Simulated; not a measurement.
# The cost of calculations on C4H3F3N2S

C4H3F3N2S (SMILES FC(F)(F)n1cc(S)cn1) has 13 atoms, and is taken here as neutral and with spin multiplicity 1. A run at the CCSD(T)/def2-SVP level (159 basis functions) needed 4.2 min, on 2 threads of an Intel Xeon at 2.5 GHz (Skylake/Cascade Lake). Every run below took under five minutes.

Neighbour distances include: C–S 1.77 Å, C–F 1.33 to 1.34 Å, N–N 1.34 Å, C–N 1.32 to 1.43 Å. Single points, computed with an electronic-structure code. Each one ran with 2 threads of an Intel Xeon at 2.5 GHz (Skylake/Cascade Lake).

| Method | Basis | Energy (hartree) | Correlation energy (hartree) | Wall time | Notes |
| --- | --- | --- | --- | --- | --- |
| MP2 | def2-TZVPP (363 functions) | −960.11494 | −1.94117 | 79 s | 14 frozen orbitals |
| CCSD(T) | def2-SVP (159 functions) | −958.97714 | −1.61013 | 4.2 min | 14 frozen orbitals |

No cost ratio is given, since the runs differ in settings.

Another geometry was used too. Neighbour distances include: C–S 1.75 Å, C–F 1.33 Å, N–N 1.34 Å, C–N 1.31 to 1.41 Å. Single point, run with an electronic-structure code. Settings: def2-SVP (159 functions); no search from other starts. r²SCAN-D4 took 7.5 s on 2 threads of an Intel Xeon at 2.5 GHz (Skylake/Cascade Lake). Result: energy −960.59631 hartree, HOMO–LUMO gap 4.42 eV.

The CCSD(T)/def2-SVP run was launched with `dft run input.yaml --threads 2 --pin off --max-ram 5220MiB --events-out events.jsonl --progress --plain --runs-dir runs`.

Each time is the wall time of a single run on a shared host, where other jobs can slow it. The times of the program are those of a development build of December 2026. Unless noted, its times include a search for a lower state from other starts. Results belong to these settings; their convergence is not shown here.
